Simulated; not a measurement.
# Si15 at 3 levels of theory: results, times and hardware

Si15 has 15 atoms, and is taken here as neutral and with spin multiplicity 3, which need not be its ground state. A run at the PBE0-D4/def2-SVP level (270 basis functions) needed 1.7 min, on 4 threads of an Arm Neoverse V1.

Neighbour distances: Si–Si 2.28 to 2.74 Å. Single points, run with an electronic-structure code. Settings: def2-SVP (270 functions); unrestricted; no search from other starts. Hardware for each run: 4 threads of an Arm Neoverse V1.

| Method | Energy (hartree) | Wall time | Notes |
| --- | --- | --- | --- |
| PBE-D4 | −4338.96293 | 30 s | started from an earlier run |
| r²SCAN-D4 | −4340.68361 | 3.1 min | started from an earlier run |
| PBE0-D4 | −4339.30089 | 1.7 min |  |

No ratio to PBE-D4 is drawn for r²SCAN-D4 or PBE0-D4, because of different settings or a start from an earlier run.

The PBE0-D4 run was launched with `dft run in.yaml --threads 4 --pin off --events-out ev --progress --plain --max-ram 6963MiB`.

Each time is the wall time of a single run on a shared host, where other jobs can slow it. The times of the program are those of a development build of December 2026. The results hold for the settings shown, and need not be converged.
